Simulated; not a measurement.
C2H3FInNa: results and run times by method

C2H3FInNa has 8 atoms, and is taken here as neutral and with spin multiplicity 3, which need not be its ground state. A run at the PBE0/def2-TZVPD level (232 basis functions) needed 30 s, on 2 threads of an Arm Neoverse V1.

Neighbour distances include: Na–In 3.26 Å, In–F 2.17 Å, In–C 2.44 Å, Na–F 2.02 Å. Single point, computed with an electronic-structure code. Settings: def2-TZVPD (232 functions); unrestricted; core potential. PBE0 took 30 s on 2 threads of an Arm Neoverse V1. Result: energy −530.03317 hartree.

Another geometry was used too. Neighbour distances include: Na–In 3.17 Å, In–F 2.36 Å, In–C 2.49 Å, Na–F 1.83 Å. Single point, run with an electronic-structure code. Settings: def2-SVP (98 functions); unrestricted; no search from other starts; core potential. r²SCAN-D4 took 5.1 s on 2 threads of an Arm Neoverse V1. Result: energy −529.99095 hartree.

The PBE0/def2-TZVPD run was launched with:
    dft run input.yaml --threads 2 --pin off --max-ram 4350MiB --events-out events.jsonl --progress --plain --runs-dir runs

Each time is the wall time of a single run on a shared host, where other jobs can slow it. The times of the program are those of a development build of December 2026. Unless noted, its times include a search for a lower state from other starts. Results belong to these settings; their convergence is not shown here.
